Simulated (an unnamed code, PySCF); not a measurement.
# How long does CCSDT(Q) take for GeCl?

GeCl has 2 atoms, and is taken here with a charge of +1 and with spin multiplicity 1. A run at the CCSDT(Q)/cc-pVTZ level (77 basis functions) finished in 25 s in the unnamed code, on 1 thread of an Arm Neoverse V1.

Neighbour distances: Ge–Cl 2.12 Å. Single points, run with the unnamed code.

| Method | Basis | Energy (hartree) | Correlation energy (hartree) | HOMO–LUMO gap (eV) | Wall time | Hardware | Notes |
| --- | --- | --- | --- | --- | --- | --- | --- |
| PBE | cc-pVTZ (77 functions) | −2536.49605 | – | 4.45 | 0.93 s | 1 thread, Arm Neoverse V1 |  |
| r²SCAN | cc-pVTZ (77 functions) | −2536.94594 | – | – | 3.2 s | 1 thread, Arm Neoverse V1 | also forces |
| HF | cc-pVDZ (45 functions) | −2534.59509 | – | 12.11 | 0.48 s | 1 thread, Arm Neoverse V1 |  |
| B3LYP | cc-pVTZ (77 functions) | −2537.05601 | – | – | 1.4 s | 1 thread, Arm Neoverse V1 |  |
| CAM-B3LYP | cc-pVTZ (77 functions) | −2537.12467 | – | – | 1.6 s | 1 thread, Arm Neoverse V1 |  |
| r²SCANh | cc-pVTZ (77 functions) | −2536.93572 | – | – | 2.9 s | 1 thread, Arm Neoverse V1 |  |
| B2PLYP | cc-pVTZ (77 functions) | −2536.45826 | – | – | 2.4 s | 1 thread, Arm Neoverse V1 | 19 frozen orbitals |
| MP2 | def2-TZVP (85 functions) | −2534.88753 | −0.24912 | – | 0.84 s | 1 thread, Arm Neoverse V1 | 19 frozen orbitals |
| RPA@PBE | cc-pVTZ (77 functions) | −2535.09035 | −0.43869 | – | 2.9 s | 1 thread, Arm Neoverse V1 | 19 frozen orbitals |
| CCSD(T) | cc-pVTZ (77 functions) | −2534.97479 | −0.28879 | – | 3.2 s | 1 thread, Arm Neoverse V1 | 19 frozen orbitals; no search from other starts; also forces |
| CCSD(T) | def2-QZVPP (159 functions) | −2535.00639 | −0.31307 | – | 8.0 s | 1 thread, Arm Neoverse V2 | 19 frozen orbitals |
| BCCD(T) | cc-pVTZ (77 functions) | −2534.97491 | −0.28891 | – | 1.5 s | 1 thread, Arm Neoverse V1 | 19 frozen orbitals |
| CCSDT(Q) | cc-pVTZ (77 functions) | −2534.97656 | −0.29057 | – | 25 s | 1 thread, Arm Neoverse V1 | 19 frozen orbitals |
| CCSDTQ | cc-pVDZ (45 functions) | −2534.81687 | −0.22177 | – | 6.5 s | 1 × NVIDIA H100 + 2 threads, AMD EPYC 7R13 (Zen 3) | 19 frozen orbitals |

At the same numerical settings on the same kind of machine, RPA@PBE/cc-pVTZ took about 2.1 times as long as B3LYP/cc-pVTZ, BCCD(T)/cc-pVTZ about 1.1 times and CCSDT(Q)/cc-pVTZ about 18 times. No ratio to B3LYP/cc-pVTZ is drawn for some of the others, since the runs differ in hardware or settings.

Another geometry was used too. Neighbour distances: Ge–Cl 2.06 Å. Single points, computed with PySCF 2.14.0. Settings: def2-TZVPP (90 functions); density fitting.

| Method | Energy (hartree) | Correlation energy (hartree) | HOMO–LUMO gap (eV) | Notes |
| --- | --- | --- | --- | --- |
| PBE-D4 | −2536.45360 | – | 4.62 |  |
| r²SCAN-D4 | −2536.90277 | – | 5.03 |  |
| B3LYP-D4 | −2537.01315 | – | 6.13 |  |
| PBE-QIDH | −2536.06495 | – | – | 19 frozen orbitals |
| MP2 | −2535.02272 | −0.38256 | – | 14 frozen orbitals |
| CCSD(T) | −2535.05812 | −0.41796 | – | 14 frozen orbitals |

MP2 gives 92 % of the correlation energy of CCSD(T).

The CCSDT(Q)/cc-pVTZ run was launched with `dft run in.yaml --threads 1 --pin off --events-out ev --progress --plain --max-ram 2393MiB`.

Each time is the wall time of a single run on a shared host, where other jobs can slow it. Other jobs may have used the GPU too. The times of the unnamed code are those of a development build of December 2026. Unless noted, its times include a search for a lower state from other starts. Results belong to these settings; their convergence is not shown here.
